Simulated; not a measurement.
# How long does r²SCAN take for Sc2As?

The system is a crystal of composition Sc2As. A run at the r²SCAN level (6 atoms, 8×8×4 k mesh) finished in 2.8 min, on 1 thread of an Arm Neoverse V1. Every run below took under five minutes.

Cell: 6 atoms, space group P4/nmm, edges of 4.001, 4.001 and 7.500 Å, angles of 90°, 20.01 Å³ per atom. Single points with forces, stress and populations, computed with an electronic-structure code. Settings: an 8×8×4 k mesh; spin-polarised. Each one ran with 1 thread of an Arm Neoverse V1.

| Method | Basis | Gap (eV) | Pressure (GPa) | Largest force (eV/Å) | Net moment (μB) | Wall time | Notes |
| --- | --- | --- | --- | --- | --- | --- | --- |
| PBE | PAW, 420 eV | none | 0.0 | 0.009 | 0.23 | 2.4 min | started from an earlier run; also bands on a path, DOS, Bader charges and fields on a grid |
| r²SCAN | PAW, 500 eV | none | −0.6 | 0.040 | 0.63 | 2.8 min |  |

No cost ratio is given, since the runs differ in settings.

The r²SCAN run was launched with `dft run input.yaml --threads 1 --pin off --max-ram 2560MiB --backend cpu --events-out ev --progress --plain --runs-dir out`.

Each time is the wall time of a single run on a host shared with other jobs, which makes it rough. The program was a development build of December 2026, and later builds may differ in speed. With spin, its times can include a search for a lower state. Some runs may not have reached the lowest state. The results hold for the settings shown, and need not be converged.
